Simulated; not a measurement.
# How long does r²SCAN take for GaBNH2?

GaBNH2 has 5 atoms, and is taken here with a charge of +1 and with spin multiplicity 1. A run at the r²SCAN-D4/def2-SVP level (70 basis functions) finished in 2.2 s, on 1 thread of an Intel Xeon at 2.5 GHz (Skylake/Cascade Lake).

Neighbour distances: B–N 1.32 Å, N–H 1.01 to 1.02 Å. No bond of normal length joins BNH2 and Ga, which come within 2.83 Å. Single points, run with an electronic-structure code. Each run used 1 thread of an Intel Xeon at 2.5 GHz (Skylake/Cascade Lake).

| Method | Basis | Energy (hartree) | HOMO–LUMO gap (eV) | Wall time | Notes |
| --- | --- | --- | --- | --- | --- |
| r²SCAN-D4 | def2-SVP (70 functions) | −2005.00921 | 3.46 | 2.2 s | no search from other starts |
| HF | STO-3G (30 functions) | −1979.87697 | – | 6.6 s |  |

No ratio is drawn from the two times, since the runs differ in settings.

The r²SCAN-D4/def2-SVP run was launched with `dft run input.yaml --threads 1 --pin off --max-ram 2610MiB --events-out events.jsonl --progress --plain --runs-dir runs`.

Times are wall-clock times, each measured once on a host shared with other jobs, which makes it rough. The program was a development build of December 2026, and later builds may differ in speed. Unless noted, its times include a search for a lower state from other starts. Results belong to these settings; their convergence is not shown here.
